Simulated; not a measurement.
What PBE and CCSD(T) cost for TeBr2

TeBr2 has 3 atoms, and is taken here as neutral and with spin multiplicity 1. A run at the CCSD(T)/def2-TZVPP level (146 basis functions) took 21 s, on 4 threads of an Intel Xeon at 2.5 GHz, building on an earlier run.

Neighbour distances: Te–Br 2.49 Å. Single points, run with an electronic-structure code. Settings: no search from other starts. Hardware for each run: 4 threads of an Intel Xeon at 2.5 GHz.

Method     Basis                       Energy (hartree)  Correlation energy (hartree)  HOMO–LUMO gap (eV)  Wall time  Notes
PBE-D4     def2-TZVP (146 functions)   −5415.61527       –                             1.70                2.3 s      core potential; started from an earlier run
revPBE-D4  def2-TZVP (146 functions)   −5415.99928       –                             1.74                3.0 s      core potential; started from an earlier run
B97M-V     def2-TZVP (146 functions)   −5415.44683       –                             2.26                8.5 s      core potential; started from an earlier run
r²SCAN-D4  def2-TZVP (146 functions)   −5416.45981       –                             2.02                4.5 s      core potential; started from an earlier run
HF         STO-3G (63 functions)       −11636.51514      –                             11.19               1.3 s
HSE06-D4   def2-TZVP (146 functions)   −5415.81199       –                             2.81                4.9 s      core potential; started from an earlier run
PBE0-D4    def2-TZVP (146 functions)   −5415.80436       –                             3.58                4.5 s      core potential; started from an earlier run
ωB97M-V    def2-TZVP (146 functions)   −5416.06812       –                             7.61                11 s       core potential; started from an earlier run
MP2        def2-TZVP (146 functions)   −5412.87967       −1.00067                      –                   6.5 s      22 frozen orbitals; core potential; started from an earlier run
RPA@PBE    def2-TZVP (146 functions)   −5413.20965       −1.37843                      –                   6.5 s      22 frozen orbitals; core potential; started from an earlier run
CCSD(T)    def2-TZVPP (146 functions)  −5412.89521       −1.01621                      –                   21 s       22 frozen orbitals; core potential; started from an earlier run

No ratio to PBE-D4/def2-TZVP is drawn for the higher levels, because of different settings or a start from an earlier run.

Neighbour distances at the start: Te–Br 2.48 Å. Geometry optimisations, computed with an electronic-structure code. Settings: core potential.

Method     Basis                      Energy (hartree)  HOMO–LUMO gap (eV)  Dipole (D)  Wall time  Hardware                                       Notes
PBE-D4     def2-SVPD (117 functions)  −5414.98352       –                   1.48        11 s       1 thread, Intel Xeon 6975P-C (Granite Rapids)
r²SCAN-D4  def2-TZVP (146 functions)  −5416.45981       2.02                1.45        21 s       4 threads, Intel Xeon at 2.5 GHz               no search from other starts
PBE0-D4    def2-SVPD (117 functions)  −5415.17081       –                   1.57        23 s       1 thread, Intel Xeon 6975P-C (Granite Rapids)

No ratio to PBE-D4/def2-SVPD is drawn for r²SCAN-D4/def2-TZVP or PBE0-D4/def2-SVPD, because of different hardware or settings or possibly different numbers of steps.

The CCSD(T)/def2-TZVPP run was launched with:
    dft run in.yaml --threads 4 --pin off --events-out ev --progress --plain --max-ram 3916MiB

Each time is the wall time of a single run on a shared host, where other jobs can slow it. The program was a development build of December 2026, and later builds may differ in speed. Unless noted, its times include a search for a lower state from other starts. The results hold for the settings shown, and need not be converged.
